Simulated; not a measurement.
# Timings for CHCuOS: PBE, CCSD(T) and more

CHCuOS has 5 atoms, and is taken here with a charge of +1 and with spin multiplicity 2. A run at the CCSD(T)/def2-TZVPP level (182 basis functions) needed 6.9 min, on 4 threads of an Arm Neoverse V2, building on an earlier run. Every run below took under ten minutes.

Neighbour distances: Cu–S 2.13 Å, Cu–C 1.79 Å, C–O 1.14 Å, S–H 1.36 Å. Single points, run with an electronic-structure code. Settings: unrestricted; no search from other starts; started from an earlier run. Each one ran with 4 threads of an Arm Neoverse V2.
- PBE-D4 (def2-TZVP, 150 functions): 2.0 s; energy −2151.91718 hartree
- r²SCAN-D4 (def2-TZVP, 150 functions): 5.5 s; energy −2152.35226 hartree
- PBE0-D4 (def2-TZVP, 150 functions): 2.8 s; energy −2151.93206 hartree
- CCSD(T) (def2-TZVPP, 182 functions; 16 frozen orbitals): 6.9 min; energy −2150.64129 hartree, correlation energy −1.03590 hartree

No ratio to PBE-D4/def2-TZVP is drawn for r²SCAN-D4/def2-TZVP, PBE0-D4/def2-TZVP or CCSD(T)/def2-TZVPP, because of different settings or a start from an earlier run.

The CCSD(T)/def2-TZVPP run was launched with `dft run in.yaml --threads 4 --pin off --events-out ev --progress --plain --max-ram 3916MiB`.

Each time is the wall time of a single run on a shared host, where other jobs can slow it. The program was a development build of December 2026, and later builds may differ in speed. The results hold for the settings shown, and need not be converged.
